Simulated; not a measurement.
# Sc3Nb: results and run times by method

The system is a crystal of composition Sc3Nb. A relaxation of cell and atoms at the r²SCAN level (4 atoms, 6×6×4 k mesh) needed 51 s, on 1 thread of an Arm Neoverse V2. Every run below took under a minute.

Starting cell: 4 atoms, space group P6/mmm, edges of 4.630, 4.630 and 4.886 Å, angles of 90°, 90° and 120°, 22.68 Å³ per atom. Relaxations of cell and atoms, computed with an electronic-structure code. Settings: a 6×6×4 k mesh; no spin polarisation. Hardware for each run: 1 thread of an Arm Neoverse V2.

| Method | Basis | Relaxed volume (Å³/atom) | Gap (eV) | Wall time |
| --- | --- | --- | --- | --- |
| PBE | PAW, 420 eV | 28.19 | none | 17 s |
| r²SCAN | PAW, 500 eV | 27.96 | none | 51 s |

No cost ratio is given, since the runs differ in settings.

The r²SCAN run was launched with `dft run input.yaml --threads 1 --pin off --max-ram 3072MiB --backend cpu --events-out ev --progress --plain --runs-dir out`.

Times are wall-clock times, each measured once on a host shared with other jobs, which makes it rough. The program was a development build of December 2026, and later builds may differ in speed. Results belong to these settings; their convergence is not shown here.
